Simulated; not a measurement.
What PBE and CCSD(T) cost for CH4GeN

CH4GeN has 7 atoms, and is taken here with a charge of −1 and with spin multiplicity 1. A run at the CCSD(T)/def2-TZVPPD level (196 basis functions) needed 74 s, on 2 threads of an Arm Neoverse V2.

Neighbour distances: C–N 1.16 Å, Ge–H 1.61 to 1.62 Å, N–H 1.04 Å. No bond of normal length joins CHN and GeH3, which come within 1.73 Å. Single points, computed with an electronic-structure code. Settings: def2-TZVPPD (196 functions). Each one ran with 2 threads of an Arm Neoverse V2.

Method     Energy (hartree)  Correlation energy (hartree)  HOMO–LUMO gap (eV)  Wall time  Notes
PBE-D4     −2171.83925       –                             –                   1.8 s
r²SCAN-D4  −2172.20417       –                             –                   3.8 s
B3LYP-D4   −2172.33701       –                             –                   3.0 s
PBE0-D4    −2171.89265       –                             5.03                2.6 s
ωB97M-V    −2172.11497       –                             –                   9.0 s
CCSD(T)    −2170.68466       −0.68302                      –                   74 s       11 frozen orbitals

On like hardware and at like settings, r²SCAN-D4 took about 2.1 times as long as PBE-D4, ωB97M-V about 5.0 times and CCSD(T) about 41 times.

The CCSD(T) run was launched with:
    dft run in.yaml --threads 2 --pin off --events-out ev --progress --plain --max-ram 4352MiB

Each time is the wall time of a single run on a shared host, where other jobs can slow it. The times of the program are those of a development build of December 2026. Unless noted, its times include a search for a lower state from other starts. The results hold for the settings shown, and need not be converged.
